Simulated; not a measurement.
Timings for C2H5BGaN: BLYP, CCSD(T) and more

C2H5BGaN (SMILES N#CC[BH][GaH2]) has 10 atoms, and is taken here as neutral and with spin multiplicity 1. A run at the CCSD(T)/def2-TZVPP level (242 basis functions) needed 41 s, on 4 threads of an AMD EPYC 9R45 (Zen 5).

Neighbour distances include: Ga–B 2.08 Å, C–N 1.15 Å, C–C 1.45 Å, B–C 1.58 Å. Single points, run with an electronic-structure code. Each one ran with 4 threads of an AMD EPYC 9R45 (Zen 5).

Method     Basis                       Energy (hartree)  Correlation energy (hartree)  HOMO–LUMO gap (eV)  Dipole (D)  Wall time  Notes
BLYP-D4    def2-TZVPP (242 functions)  −2083.69780       –                             3.39                –           0.75 s
revPBE-D4  def2-TZVPP (242 functions)  −2083.51008       –                             3.39                –           0.70 s
B97M-V     def2-TZVPP (242 functions)  −2083.31179       –                             3.90                –           2.5 s
r²SCAN-D4  def2-TZVPP (242 functions)  −2083.56409       –                             3.91                4.13        1.5 s      also forces
HSE06-D4   def2-TZVPP (242 functions)  −2083.21386       –                             4.67                –           1.1 s
PBE0-D4    def2-TZVPP (242 functions)  −2083.22437       –                             5.45                –           1.1 s
ωB97X-V    def2-TZVPP (242 functions)  −2083.44997       –                             9.98                –           2.5 s
PBE-QIDH   def2-TZVPP (242 functions)  −2082.85455       –                             –                   –           2.0 s      13 frozen orbitals
MP2        def2-QZVPP (467 functions)  −2082.20303       −1.11546                      –                   –           7.5 s      13 frozen orbitals
RPA@PBE    def2-TZVPP (242 functions)  −2082.32409       −1.35185                      –                   –           1.9 s      13 frozen orbitals
CCSD(T)    def2-TZVPP (242 functions)  −2081.93715       −0.89655                      –                   –           41 s       13 frozen orbitals

At the same numerical settings on the same kind of machine, PBE-QIDH/def2-TZVPP took about 0.82 times as long as B97M-V/def2-TZVPP, RPA@PBE/def2-TZVPP about 0.76 times and CCSD(T)/def2-TZVPP about 17 times. A ratio under one can come from fewer iterations or a quieter host. No ratio to B97M-V/def2-TZVPP is drawn for MP2/def2-QZVPP, since the runs differ in settings.

The CCSD(T)/def2-TZVPP run was launched with:
    dft run in.yaml --threads 4 --pin off --events-out ev --progress --plain --max-ram 10444MiB

Each time is the wall time of a single run on a host shared with other jobs, which makes it rough. The times of the program are those of a development build of December 2026. Unless noted, its times include a search for a lower state from other starts. Results belong to these settings; their convergence is not shown here.
